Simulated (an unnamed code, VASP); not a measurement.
# Timings for CsI: PBE, HSE06 and more

The system is a slab of composition CsI. A run at the HSE06 level (2 atoms, 6×6×1 k mesh) needed 85 s in the unnamed code, on one NVIDIA H100 GPU and 2 threads of an AMD EPYC 7R13 (Zen 3).

Cell: 2 atoms, edges of 6.399, 6.399 and 24.600 Å, angles of 90°, 90° and 120°. Single points with forces, stress and bands on a path, run with the unnamed code. Settings: a 6×6×1 k mesh; no spin polarisation.

| Method | Basis | Gap (eV) | Wall time | Hardware |
| --- | --- | --- | --- | --- |
| PBE | PAW, 420 eV | 3.88 | 8.2 s | 2 threads, Arm Neoverse V2 |
| r²SCAN | PAW, 500 eV | 4.65 | 20 s | 2 threads, AMD EPYC 7R13 (Zen 3) |
| HF | PAW, 420 eV | 8.92 | 92 s | 1 × NVIDIA H100 + 2 threads, AMD EPYC 7R13 (Zen 3) |
| HSE06 | PAW, 420 eV | 4.77 | 85 s | 1 × NVIDIA H100 + 2 threads, AMD EPYC 7R13 (Zen 3) |
| PBE0 | PAW, 420 eV | 5.46 | 79 s | 1 × NVIDIA H100 + 2 threads, AMD EPYC 7R13 (Zen 3) |

No ratio to PBE is drawn for r²SCAN, HSE06 or PBE0, since the runs differ in hardware or settings. From PBE to HSE06 the gap goes from 3.88 to 4.77 eV.

The cell is the same as above. Single points with forces and stress, run with VASP 6.6.1. Settings: a 6×6×1 k mesh; no spin polarisation. Each run used 1 MPI rank on an AMD EPYC (Zen 5).

| Method | Basis | Gap (eV) | Notes |
| --- | --- | --- | --- |
| PBE | PAW (Cs_sv, I), 400 eV | 3.87 |  |
| r²SCAN | PAW (Cs_sv, I), 440 eV | 4.64 |  |
| HF | PAW (Cs_sv, I), 400 eV | 8.83 |  |
| PBE0 | PAW (Cs_sv, I), 400 eV | 5.45 | also fields on a grid |

From PBE to PBE0 the gap goes from 3.87 to 5.45 eV.

Each step of the PBE0 (VASP) run was launched with `mpirun -np 1 vasp_std > vasp.out`.

Times are wall-clock times, each measured once on a shared host, where other jobs can slow it. Other jobs may have used the GPU too. The times of the unnamed code are those of a development build of December 2026. Gaps lie between the cell's highest filled and lowest empty level on the k mesh. The results hold for the settings shown, and need not be converged.
